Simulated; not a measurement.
# The cost of calculations on Ti10Sn6O32

The system is an interface cell of composition Ti10Sn6O32. A run at the HSE06 level (48 atoms, 4×4×1 k mesh) took 51 s, on one NVIDIA H100 GPU and 4 threads of an AMD EPYC 7R13 (Zen 3).

Cell: 48 atoms, edges of 4.769, 4.769 and 24.041 Å, angles of 90°. Single point with forces, populations and analysis of states, run with an electronic-structure code. Settings: plane waves to 420 eV with PAW; a 4×4×1 k mesh; no spin polarisation. HSE06 took 51 s on one NVIDIA H100 GPU and 4 threads of an AMD EPYC 7R13 (Zen 3). Result: gap 3.34 eV, largest force 0.231 eV/Å.

Another structure of this composition, at the start: 48 atoms, edges of 4.769, 4.769 and 24.650 Å, angles of 90°. Relaxation of the atoms and part of the cell, computed with an electronic-structure code. Further output: populations and fields on a grid. Settings: plane waves to 420 eV with PAW; a 5×5×1 k mesh; no spin polarisation. PBEsol took 17 s on one NVIDIA H100 GPU and 4 threads of an AMD EPYC 7R13 (Zen 3). Result: gap 1.75 eV.

The HSE06 run was launched with `dft run in.yaml --threads 4 --pin off --max-ram 38950MiB --runs-dir r --events-out ev --progress --plain --backend cuda --devices 0, --max-vram 37GiB`.

Each time is the wall time of a single run on a shared host, where other jobs can slow it. Other jobs may have used the GPU too. The times of the program are those of a development build of December 2026. Gaps lie between the cell's highest filled and lowest empty level on the k mesh. The results hold for the settings shown, and need not be converged.
